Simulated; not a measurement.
The cost of calculations on KZn16Sn15P32

The system is a supercell of composition KZn16Sn15P32 with a charge of −2 per cell. A run at the HSE06 level (64 atoms, 1×1×1 shifted k mesh) took 52 s, on one NVIDIA GB200 GPU and 8 threads of an Arm Neoverse V2. Every run below took under a minute.

Cell: 64 atoms, edges of 11.244, 11.244 and 11.281 Å, angles of 90°, 22.28 Å³ per atom. Single points with forces, populations and analysis of states, run with an electronic-structure code. Settings: a 1×1×1 shifted k mesh; spin-polarised; symmetry off. Each run used one NVIDIA GB200 GPU and 8 threads of an Arm Neoverse V2.

Method  Basis        Gap (eV)  Largest force (eV/Å)  Net moment (μB)  Wall time
r²SCAN  PAW, 500 eV  0.51      0.229                 1.00             8.0 s
HSE06   PAW, 420 eV  –         0.410                 –                52 s

No ratio is drawn from the two times, since the runs differ in settings. At one k point in this cell, the results of HSE06 may be off.

The HSE06 run was launched with:
    dft run in.yaml --threads 8 --pin off --max-ram 118750MiB --runs-dir r --events-out ev --progress --plain --backend cuda --devices 0, --max-vram 170GiB

Times are wall-clock times, each measured once on a host shared with other jobs, which makes it rough. Other jobs may have used the GPU too. The program was a development build of December 2026, and later builds may differ in speed. With spin, its times can include a search for a lower state. Gaps lie between the cell's highest filled and lowest empty level on the k mesh. The results hold for the settings shown, and need not be converged.
